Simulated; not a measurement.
# What PBE and r²SCAN cost for In2Se3

The system is a periodic cell of composition In2Se3. A relaxation of cell and atoms at the r²SCAN level (30 atoms, 6×6×2 k mesh) finished in 26 min, on 8 threads of an Intel Xeon at 2.5 GHz (Skylake/Cascade Lake).

Starting cell: 30 atoms, space group P6_1, edges of 7.349, 7.349 and 19.945 Å, angles of 90°, 90° and 120°, 31.09 Å³ per atom. Relaxations of cell and atoms, run with an electronic-structure code. Settings: a 6×6×2 k mesh; no spin polarisation. Each one ran with 8 threads of an Intel Xeon at 2.5 GHz (Skylake/Cascade Lake).
- LDA (plane waves to 420 eV with PAW): 18 min; relaxed volume 27.34 Å³/atom, gap 0.87 eV
- PBE-D3(BJ) (plane waves to 420 eV with PAW): 22 min; relaxed volume 28.61 Å³/atom, gap 0.99 eV
- r²SCAN (plane waves to 500 eV with PAW): 26 min; relaxed volume 29.90 Å³/atom, gap 1.56 eV

No ratio to PBE-D3(BJ) is drawn for r²SCAN, since the runs differ in settings.

The r²SCAN run was launched with `dft run input.yaml --threads 8 --pin off --max-ram 22528MiB --backend cpu --events-out ev --progress --plain --runs-dir out`.

Each time is the wall time of a single run on a host shared with other jobs, which makes it rough. The program was a development build of December 2026, and later builds may differ in speed. Gaps are read on the k mesh, which can miss the band edges. The results hold for the settings shown, and need not be converged.
